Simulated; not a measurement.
# How long does CCSD(T) take for C2H9NSi2?

C2H9NSi2 (SMILES [SiH3]C=NC[SiH3]) has 14 atoms, and is taken here as neutral and with spin multiplicity 1. A run at the CCSD(T)/def2-TZVPP level (303 basis functions) finished in 14 min, on 4 threads of an Arm Neoverse V2.

Neighbour distances: Si–C 1.89 to 1.90 Å, C–N 1.27 to 1.43 Å, Si–H 1.48 to 1.49 Å, C–H 1.09 to 1.10 Å. Single points, computed with an electronic-structure code. Each run used 4 threads of an Arm Neoverse V2.

| Method | Basis | Energy (hartree) | Correlation energy (hartree) | HOMO–LUMO gap (eV) | Dipole (D) | Wall time | Notes |
| --- | --- | --- | --- | --- | --- | --- | --- |
| BLYP-D4 | def2-TZVPP (303 functions) | −715.34090 | – | 3.61 | – | 2.8 s |  |
| revPBE-D4 | def2-TZVPP (303 functions) | −715.25881 | – | 3.60 | – | 2.5 s |  |
| B97M-V | def2-TZVPP (303 functions) | −715.23037 | – | 4.20 | – | 13 s |  |
| r²SCAN-D4 | def2-TZVPP (303 functions) | −715.25191 | – | 3.99 | 0.94 | 6.5 s | also forces |
| HF | aug-cc-pVTZ (445 functions) | −713.32030 | – | – | 1.28 | 13 s | also forces |
| BHLYP-D4 | def2-TZVPP (303 functions) | −715.31642 | – | 8.40 | – | 4.5 s |  |
| HSE06-D4 | def2-TZVPP (303 functions) | −714.96146 | – | 5.16 | – | 4.7 s |  |
| PBE0-D4 | def2-TZVPP (303 functions) | −714.98352 | – | 5.94 | – | 4.1 s |  |
| PBE-QIDH | def2-TZVPP (303 functions) | −714.78269 | – | – | – | 8.0 s | 13 frozen orbitals |
| MP2 | def2-QZVPP (581 functions) | −714.18742 | −0.84497 | – | – | 38 s | 13 frozen orbitals |
| RPA@PBE | def2-TZVPP (303 functions) | −714.64534 | −1.39615 | – | – | 7.5 s | 13 frozen orbitals |
| CCSD(T) | def2-TZVPP (303 functions) | −714.20879 | −0.89068 | – | – | 14 min | 13 frozen orbitals |

With matching settings and hardware, PBE-QIDH/def2-TZVPP took about 2.9 times as long as BLYP-D4/def2-TZVPP, RPA@PBE/def2-TZVPP about 2.7 times and CCSD(T)/def2-TZVPP about 290 times. No ratio to BLYP-D4/def2-TZVPP is drawn for r²SCAN-D4/def2-TZVPP or MP2/def2-QZVPP, since the runs differ in settings.

The CCSD(T)/def2-TZVPP run was launched with `dft run in.yaml --threads 4 --pin off --events-out ev --progress --plain --max-ram 10444MiB`.

Each time is the wall time of a single run on a shared host, where other jobs can slow it. The program was a development build of December 2026, and later builds may differ in speed. Unless noted, its times include a search for a lower state from other starts. Results belong to these settings; their convergence is not shown here.
